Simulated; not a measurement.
# How long does r²SCAN take for AlHS2O?

AlHS2O (SMILES [OH][Al]([S])[S]) has 5 atoms, and is taken here as neutral and with spin multiplicity 3, which need not be its ground state. A run at the r²SCAN-D4/def2-SVP level (73 basis functions) needed 7.8 s, on 1 thread of an Intel Xeon at 2.5 GHz (Skylake/Cascade Lake). Every run below took under ten seconds.

Neighbour distances: Al–S 2.17 to 2.18 Å, Al–O 1.63 Å, O–H 0.95 Å. Single points, run with an electronic-structure code. Settings: unrestricted. Hardware for each run: 1 thread of an Intel Xeon at 2.5 GHz (Skylake/Cascade Lake).

| Method | Basis | Energy (hartree) | Wall time | Notes |
| --- | --- | --- | --- | --- |
| r²SCAN-D4 | def2-SVP (73 functions) | −1114.20391 | 7.8 s | no search from other starts |
| HF | STO-3G (33 functions) | −1099.82002 | 3.3 s |  |

No ratio is drawn from the two times, since the runs differ in settings.

The r²SCAN-D4/def2-SVP run was launched with `dft run input.yaml --threads 1 --pin off --max-ram 2610MiB --events-out events.jsonl --progress --plain --runs-dir runs`.

Times are wall-clock times, each measured once on a host shared with other jobs, which makes it rough. The program was a development build of December 2026, and later builds may differ in speed. Unless noted, its times include a search for a lower state from other starts. The results hold for the settings shown, and need not be converged.
